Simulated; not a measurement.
How long does CCSDT(Q) take for GaSiN?

GaSiN has 3 atoms, and is taken here as neutral and with spin multiplicity 3, which need not be its ground state. A run at the CCSDT(Q)/cc-pVTZ level (107 basis functions) needed 53 s, on one NVIDIA H100 GPU and 2 threads of an AMD EPYC 7R13 (Zen 3).

Neighbour distances: Ga–N 1.88 Å, Si–N 1.57 Å. Single points, computed with an electronic-structure code. Settings: cc-pVTZ (107 functions).

Method    Energy (hartree)  Correlation energy (hartree)  Dipole (D)  Wall time  Hardware                                            Notes
PBE       −2268.57144       –                             –           11 s       1 × NVIDIA H100 + 2 threads, AMD EPYC 7R13 (Zen 3)  unrestricted
r²SCAN    −2268.99852       –                             0.95        14 s       1 × NVIDIA H100 + 2 threads, AMD EPYC 7R13 (Zen 3)  unrestricted; also forces
HF        −2266.62269       –                             –           31 s       1 thread, AMD EPYC 7R13 (Zen 3)                     unrestricted
B3LYP     −2269.13242       –                             –           15 s       1 × NVIDIA H100 + 2 threads, AMD EPYC 7R13 (Zen 3)  unrestricted
PBE0      −2268.62244       –                             0.70        9.5 s      1 × NVIDIA H100 + 2 threads, AMD EPYC 7R13 (Zen 3)  unrestricted; also forces
ωB97M-V   −2268.92603       –                             0.26        12 s       1 × NVIDIA H100 + 2 threads, AMD EPYC 7R13 (Zen 3)  unrestricted; also forces
B2PLYP    −2268.49706       –                             –           16 s       1 × NVIDIA H100 + 2 threads, AMD EPYC 7R13 (Zen 3)  20 frozen orbitals; unrestricted
RPA@PBE   −2267.13373       −0.58792                      –           18 s       1 × NVIDIA H100 + 2 threads, AMD EPYC 7R13 (Zen 3)  20 frozen orbitals; unrestricted
CCSD(T)   −2266.98390       −0.36366                      –           27 s       1 × NVIDIA H100 + 2 threads, AMD EPYC 7R13 (Zen 3)  20 frozen orbitals; restricted open-shell; also forces
CCSDT(Q)  −2266.98855       −0.36586                      –           53 s       1 × NVIDIA H100 + 2 threads, AMD EPYC 7R13 (Zen 3)  20 frozen orbitals; unrestricted

No ratio to PBE is drawn for the higher levels, because of different settings or searches for a lower state. The T1 diagnostic reaches 0.051, so coupled cluster is less dependable here than usual. A busy host probably lengthened several of these runs.

The CCSDT(Q) run was launched with:
    dft run in.yaml --threads 2 --pin off --events-out ev --progress --plain --max-ram 24576MiB --backend cuda --devices 0, --max-vram 18GiB

Each time is the wall time of a single run on a host shared with other jobs, which makes it rough. Other jobs may have used the GPU too. The times of the program are those of a development build of December 2026. Unless noted, its times include a search for a lower state from other starts. The results hold for the settings shown, and need not be converged.
